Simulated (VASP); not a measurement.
# Timings for Be12TeF23: PBE and r²SCAN

The system is a supercell of composition Be12TeF23 with a charge of −1 per cell. A run at the r²SCAN level (36 atoms, 2×2×2 k mesh) took 11 min in VASP, with 4 MPI ranks on an Intel Xeon Platinum 8488C (Sapphire Rapids).

Cell: 36 atoms, edges of 8.530 Å, angles of 90°, 17.24 Å³ per atom. Single points with forces and stress, run with VASP 6.6.1. Settings: a 2×2×2 k mesh; no spin polarisation.
- PBE (plane waves to 520 eV with PAW (Be, F, Te); also fields on a grid): 10 min with 1 MPI rank on an AMD EPYC (Zen 5); largest force 0.037 eV/Å
- r²SCAN (plane waves to 580 eV with PAW (Be, F, Te); also field gradients): 11 min with 4 MPI ranks on an Intel Xeon Platinum 8488C (Sapphire Rapids); largest force 0.198 eV/Å

No ratio is drawn from the two times, since the runs differ in hardware and settings. The time of r²SCAN includes a first step with PBE, which took 3.0 min.

Each step of the r²SCAN run was launched with `mpirun -np 4 vasp_std > vasp.out`.

Each time is the wall time of a single run on a host shared with other jobs, which makes it rough. Results belong to these settings; their convergence is not shown here.
